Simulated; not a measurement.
# Timings for C3H7ClO2Si: HF and r²SCAN

C3H7ClO2Si (SMILES C=CO[SiH](Cl)OC) has 14 atoms, and is taken here as neutral and with spin multiplicity 1. A run at the r²SCAN-D4/def2-SVP level (141 basis functions) finished in 1.6 s, on 4 threads of an Arm Neoverse V2. Every run below took under ten seconds.

Neighbour distances include: Si–Cl 1.99 Å, Si–O 1.61 to 1.62 Å, C–O 1.35 to 1.40 Å, C–C 1.32 Å. Single points, computed with an electronic-structure code. Hardware for each run: 4 threads of an Arm Neoverse V2.

| Method | Basis | Energy (hartree) | Wall time | Notes |
| --- | --- | --- | --- | --- |
| r²SCAN-D4 | def2-SVP (141 functions) | −1018.12338 | 1.6 s | no search from other starts |
| HF | STO-3G (50 functions) | −1004.21077 | 0.16 s |  |

No ratio is drawn from the two times, since the runs differ in settings.

The r²SCAN-D4/def2-SVP run was launched with `dft run input.yaml --threads 4 --pin off --max-ram 7830MiB --events-out events.jsonl --progress --plain --runs-dir runs`.

Times are wall-clock times, each measured once on a host shared with other jobs, which makes it rough. The times of the program are those of a development build of December 2026. Unless noted, its times include a search for a lower state from other starts. The results hold for the settings shown, and need not be converged.
